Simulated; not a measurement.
# Timings for C16H10S2Se4: PBE, PBE0 and more

C16H10S2Se4 (SMILES Sc1ccc(-c2ccc(-c3ccc(-c4ccc(S)[se]4)[se]3)[se]2)[se]1) has 32 atoms, and is taken here as neutral and with spin multiplicity 1. A run at the PBE0-D4/def2-TZVP level (822 basis functions) took 16 s, on one NVIDIA H100 GPU and 2 threads of an AMD EPYC 7R13 (Zen 3), building on an earlier run. Every run below took under a minute.

Neighbour distances include: C–Se 1.89 to 1.91 Å, C–S 1.76 Å, C–C 1.39 to 1.44 Å, S–H 1.36 Å. Single points, run with an electronic-structure code. Settings: def2-TZVP (822 functions); no search from other starts; density fitting; started from an earlier run. Each run used one NVIDIA H100 GPU and 2 threads of an AMD EPYC 7R13 (Zen 3).
- PBE-D4: 12 s; energy −11016.04522 hartree, HOMO–LUMO gap 1.52 eV
- r²SCAN-D4 (also forces): 15 s; energy −11018.10441 hartree, HOMO–LUMO gap 1.64 eV, dipole 0.01 D
- PBE0-D4: 16 s; energy −11016.42769 hartree, HOMO–LUMO gap 2.76 eV

No ratio to PBE-D4 is drawn for r²SCAN-D4 or PBE0-D4, because of different settings or a start from an earlier run. A busy host probably lengthened the run of PBE0-D4.

The PBE0-D4 run was launched with `dft run in.yaml --threads 2 --pin off --events-out ev --progress --plain --max-ram 32768MiB --backend cuda --devices 0, --max-vram 18GiB`.

Each time is the wall time of a single run on a shared host, where other jobs can slow it. Other jobs may have used the GPU too. The times of the program are those of a development build of December 2026. Results belong to these settings; their convergence is not shown here.
